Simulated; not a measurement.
# LiGa at 15 levels of theory: results, times and hardware

LiGa has 2 atoms, and is taken here with a charge of +1 and with spin multiplicity 4, which need not be its ground state. A run at the full CI/pcseg-2 level (58 basis functions) took 3.0 s, on 1 thread of an Arm Neoverse V1.

No bond of normal length joins Ga and Li, which come within 3.45 Å. The geometry need not be a minimum. Single points, computed with an electronic-structure code. Each one ran with 1 thread of an Arm Neoverse V1.

| Method | Basis | Energy (hartree) | Correlation energy (hartree) | Wall time | Notes |
| --- | --- | --- | --- | --- | --- |
| PBE | cc-pVQZ (123 functions) | −1931.66623 | – | 8.5 s | unrestricted |
| revPBE | cc-pVQZ (123 functions) | −1931.85024 | – | 9.0 s | unrestricted |
| r²SCAN | cc-pVQZ (123 functions) | −1931.97909 | – | 20 s | unrestricted; also forces |
| HF | cc-pVQZ (123 functions) | −1930.41527 | – | 3.6 s | unrestricted |
| B3LYP | cc-pVQZ (123 functions) | −1932.03652 | – | 6.5 s | unrestricted |
| PBE0 | cc-pVQZ (123 functions) | −1931.72005 | – | 4.5 s | unrestricted; also forces |
| ωB97M-V | cc-pVQZ (123 functions) | −1931.87256 | – | 29 s | unrestricted; also forces |
| B2PLYP | cc-pVQZ (123 functions) | −1931.56525 | – | 8.5 s | 15 frozen orbitals; unrestricted |
| MP2 | def2-SVPD (50 functions) | −1930.26880 | −0.15003 | 1.8 s | 9 frozen orbitals; unrestricted; also forces |
| RPA@PBE | cc-pVQZ (123 functions) | −1930.46526 | −0.06950 | 14 s | 15 frozen orbitals; unrestricted |
| MRCISD+Q(3,5) | 6-31G (38 functions) | −1930.04748 | – | 4.9 s | frozen core; restricted open-shell |
| CCSD(T) | cc-pVQZ (123 functions) | −1930.42806 | −0.01276 | 43 s | 15 frozen orbitals; unrestricted; also forces |
| CCSDT | cc-pVQZ (123 functions) | −1930.42811 | −0.01281 | 2.1 min | 15 frozen orbitals; unrestricted |
| CCSDT(Q) | def2-mTZVP (44 functions) | −1930.37836 | −0.01036 | 7.0 s | 15 frozen orbitals; unrestricted; also forces |

No ratio to PBE/cc-pVQZ is drawn for the higher levels, because of different settings or searches for a lower state.

Another geometry was used too. No bond of normal length joins Ga and Li, which come within 3.83 Å. The geometry need not be a minimum. Single points, computed with an electronic-structure code. Hardware for each run: 1 thread of an Arm Neoverse V1.

| Method | Basis | Energy (hartree) | Wall time | Notes |
| --- | --- | --- | --- | --- |
| PBE | cc-pVQZ (123 functions) | −1931.66244 | 10 s | unrestricted |
| full CI | pcseg-2 (58 functions) | −1930.38495 | 3.0 s | 15 frozen orbitals; restricted open-shell |

No cost ratio is given, since the runs differ in settings.

The full CI/pcseg-2 run was launched with `dft run in.yaml --threads 1 --pin off --events-out ev --progress --plain --max-ram 2393MiB`.

Times are wall-clock times, each measured once on a host shared with other jobs, which makes it rough. The times of the program are those of a development build of December 2026. Unless noted, its times include a search for a lower state from other starts. Results belong to these settings; their convergence is not shown here.
